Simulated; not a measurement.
SrW3Se2: results and run times by method

The system is a crystal of composition SrW3Se2. A run at the r²SCAN level (6 atoms, 12×12×4 k mesh) took 26 s, on 1 thread of an AMD EPYC 9R45 (Zen 5). Every run below took under a minute.

Starting cell: 6 atoms, space group P-6m2, edges of 4.662, 4.662 and 8.246 Å, angles of 90°, 90° and 120°, 25.87 Å³ per atom. Relaxation of cell and atoms, computed with an electronic-structure code. Settings: plane waves to 420 eV with PAW; a 4×4×2 k mesh; no spin polarisation. PBE took 23 s on 1 thread of an AMD EPYC 9R45 (Zen 5). Result: relaxed volume 24.64 Å³/atom, no gap.

Another cell: 6 atoms, space group P-6m2, edges of 4.277, 4.277 and 8.145 Å, angles of 90°, 90° and 120°, 21.50 Å³ per atom. Single point with forces and stress, run with an electronic-structure code. Settings: plane waves to 500 eV with PAW; a 12×12×4 k mesh; no spin polarisation. r²SCAN took 26 s on 1 thread of an AMD EPYC 9R45 (Zen 5). Result: no gap, pressure −1.9 GPa, largest force 0.526 eV/Å.

The forces show that the atoms are well away from equilibrium.

The r²SCAN run was launched with:
    dft run input.yaml --threads 1 --pin off --max-ram 2560MiB --backend cpu --events-out ev --progress --plain --runs-dir out

Times are wall-clock times, each measured once on a host shared with other jobs, which makes it rough. The program was a development build of December 2026, and later builds may differ in speed. The results hold for the settings shown, and need not be converged.
